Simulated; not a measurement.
# The cost of calculations on CaBr2

CaBr2 has 3 atoms, and is taken here as neutral and with spin multiplicity 5, which need not be its ground state. A run at the CCSD(T)/def2-TZVPP level (132 basis functions) finished in 31 s, on 4 threads of an Arm Neoverse V1, building on an earlier run.

Neighbour distances: Ca–Br 3.42 Å. Single points, computed with an electronic-structure code. Settings: unrestricted; no search from other starts; started from an earlier run. Each one ran with 4 threads of an Arm Neoverse V1.

| Method | Basis | Energy (hartree) | Correlation energy (hartree) | Wall time | Notes |
| --- | --- | --- | --- | --- | --- |
| PBE-D4 | def2-TZVP (132 functions) | −5824.72319 | – | 15 s |  |
| r²SCAN-D4 | def2-TZVP (132 functions) | −5825.64871 | – | 35 s |  |
| HF | def2-TZVP (132 functions) | −5821.50475 | – | 5.5 s |  |
| B3LYP-D4 | def2-TZVP (132 functions) | −5825.80112 | – | 2.3 min |  |
| HSE06-D4 | def2-TZVP (132 functions) | −5824.95237 | – | 65 s |  |
| PBE0-D4 | def2-TZVP (132 functions) | −5824.95216 | – | 2.5 min |  |
| MP2 | def2-TZVP (132 functions) | −5822.17696 | −0.67220 | 14 s | 23 frozen orbitals |
| RPA@PBE | def2-TZVP (132 functions) | −5822.53855 | −1.08874 | 36 s | 23 frozen orbitals |
| CCSD(T) | def2-TZVPP (132 functions) | −5822.23487 | −0.73012 | 31 s | 23 frozen orbitals |

No ratio to PBE-D4/def2-TZVP is drawn for the higher levels, because of different settings or a start from an earlier run.

The CCSD(T)/def2-TZVPP run was launched with `dft run in.yaml --threads 4 --pin off --events-out ev --progress --plain --max-ram 3916MiB`.

Times are wall-clock times, each measured once on a host shared with other jobs, which makes it rough. The program was a development build of December 2026, and later builds may differ in speed. The results hold for the settings shown, and need not be converged.
